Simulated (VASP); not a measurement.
HfSn3 at 2 levels of theory: results, times and hardware

The system is a crystal of composition HfSn3. A relaxation of cell and atoms at the r²SCAN level (4 atoms, 10×10×10 k mesh) finished in 11 min in VASP, with 1 MPI rank on an Intel Xeon.

Starting cell: 4 atoms, space group Pm-3m, edges of 4.555 Å, angles of 90°, 23.63 Å³ per atom. Relaxations of cell and atoms, run with VASP 6.6.1. Settings: plane waves to 600 eV with PAW (Hf_pv, Sn_d); a 10×10×10 k mesh; no spin polarisation.

Method  Relaxed volume (Å³/atom)  Gap (eV)  Wall time  Hardware
PBE     24.40                     none      4.2 min    1 MPI rank, Intel Xeon (Emerald Rapids)
r²SCAN  23.79                     none      11 min     1 MPI rank, Intel Xeon

No cost ratio is given, since the runs differ in hardware and settings. The cell relaxes to 23.79 Å³ per atom with r²SCAN, against 24.40 with PBE. The time of r²SCAN includes a first step with PBE, which took 55 s.

Each step of the r²SCAN run was launched with:
    mpirun -np 1 vasp_std > vasp.out

Times are wall-clock times, each measured once on a shared host, where other jobs can slow it. The results hold for the settings shown, and need not be converged.
